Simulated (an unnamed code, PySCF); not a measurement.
# Timings for C4H6BClO: r²SCAN, CCSD(T) and more

C4H6BClO (SMILES CC1=CCOB1Cl) has 13 atoms, and is taken here as neutral and with spin multiplicity 1. A run at the CCSD(T)/def2-SVP level (132 basis functions) took 17 s in the unnamed code, on 4 threads of an Arm Neoverse V2.

Neighbour distances include: B–Cl 1.76 Å, C–O 1.41 Å, B–O 1.36 Å, C–C 1.35 to 1.49 Å. Single points, run with the unnamed code. Each one ran with 4 threads of an Arm Neoverse V2.

| Method | Basis | Energy (hartree) | Correlation energy (hartree) | Wall time | Notes |
| --- | --- | --- | --- | --- | --- |
| MP2 | def2-TZVPP (312 functions) | −715.37526 | −1.16383 | 6.6 s | 11 frozen orbitals |
| CCSD(T) | def2-SVP (132 functions) | −714.78781 | −1.01772 | 17 s | 11 frozen orbitals |

No cost ratio is given, since the runs differ in settings.

Another geometry was used too. Neighbour distances include: B–Cl 1.71 Å, C–O 1.41 Å, B–O 1.36 Å, C–C 1.34 to 1.50 Å. NMR calculation with field gradients, run with PySCF 2.14.0 (with in-house routines). Settings: pcSseg-1 (156 functions); density fitting; PBE0. Result: mean C shielding 85.3 ppm, mean H shielding 27.80 ppm, HOMO–LUMO gap 6.87 eV.

Neighbour distances include: B–Cl 1.71 Å, C–O 1.41 Å, B–O 1.36 Å, C–C 1.34 to 1.50 Å. Single point, computed with the unnamed code. Settings: def2-SVP (132 functions); no search from other starts. r²SCAN-D4 took 1.6 s on 4 threads of an Arm Neoverse V2. Result: energy −715.88781 hartree.

The CCSD(T)/def2-SVP run was launched with `dft run input.yaml --threads 4 --pin off --max-ram 7830MiB --events-out events.jsonl --progress --plain --runs-dir runs`.

Times are wall-clock times, each measured once on a host shared with other jobs, which makes it rough. The times of the unnamed code are those of a development build of December 2026. Unless noted, its times include a search for a lower state from other starts. Results belong to these settings; their convergence is not shown here.
